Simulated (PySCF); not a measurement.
# What PBE0 and HSE06 cost for C6H9NS

C6H9NS (SMILES CC#CCN(C)C=S) has 17 atoms, and is taken here as neutral and with spin multiplicity 1. An NMR calculation at the HSE06/pcSseg-1 level (188 basis functions) took 35 s in PySCF, on 1 thread of an Arm Neoverse V2. Every run below took under a minute.

Neighbour distances: C–S 1.64 Å, C–N 1.33 to 1.45 Å, C–C 1.20 to 1.45 Å, C–H 1.09 to 1.10 Å. NMR calculations, computed with PySCF 2.14.0 (with in-house routines). Settings: density fitting.
- HSE06 (pcSseg-1, 188 functions; also field gradients and a triplet excitation): 35 s on 1 thread of an Arm Neoverse V2; mean C shielding 111.8 ppm, mean H shielding 27.82 ppm, HOMO–LUMO gap 4.48 eV
- PBE0 (pcseg-1, 161 functions; continuum solvent, chloroform): 19 s on 1 thread of an Arm Neoverse V1; mean C shielding 123.0 ppm, mean H shielding 27.83 ppm, HOMO–LUMO gap 5.42 eV

No ratio is drawn from the two times, since the runs differ in hardware and settings.

Each time is the wall time of a single run on a host shared with other jobs, which makes it rough. Results belong to these settings; their convergence is not shown here.
